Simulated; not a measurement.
# SnSi3H9Cl at 2 levels of theory: results, times and hardware

SnSi3H9Cl has 14 atoms, and is taken here with a charge of −1 and with spin multiplicity 2. A run at the PBE0-DH/x2c-TZVPPall level (354 basis functions) took 63 s, on 4 threads of an Intel Xeon Platinum 8259CL (Cascade Lake). Every run below took under five minutes.

Neighbour distances: Sn–Cl 2.39 Å, Sn–Si 2.57 Å, Si–H 1.49 to 1.50 Å. Single point, run with an electronic-structure code. Settings: def2-SVPD (203 functions); unrestricted; no search from other starts; core potential. PBE0 took 12 s on 2 threads of an Arm Neoverse V2. Result: energy −1547.51135 hartree.

Another geometry was used too. Neighbour distances: Sn–Cl 2.37 Å, Sn–Si 2.57 Å, Si–H 1.48 to 1.49 Å. Single point, computed with an electronic-structure code. Settings: x2c-TZVPPall (354 functions); unrestricted. PBE0-DH (38 frozen orbitals) took 63 s on 4 threads of an Intel Xeon Platinum 8259CL (Cascade Lake). Result: energy −7512.92711 hartree.

The PBE0-DH/x2c-TZVPPall run was launched with `dft run in.yaml --threads 4 --pin off --events-out ev --progress --plain --max-ram 11315MiB`.

Times are wall-clock times, each measured once on a shared host, where other jobs can slow it. The times of the program are those of a development build of December 2026. Unless noted, its times include a search for a lower state from other starts. Results belong to these settings; their convergence is not shown here.
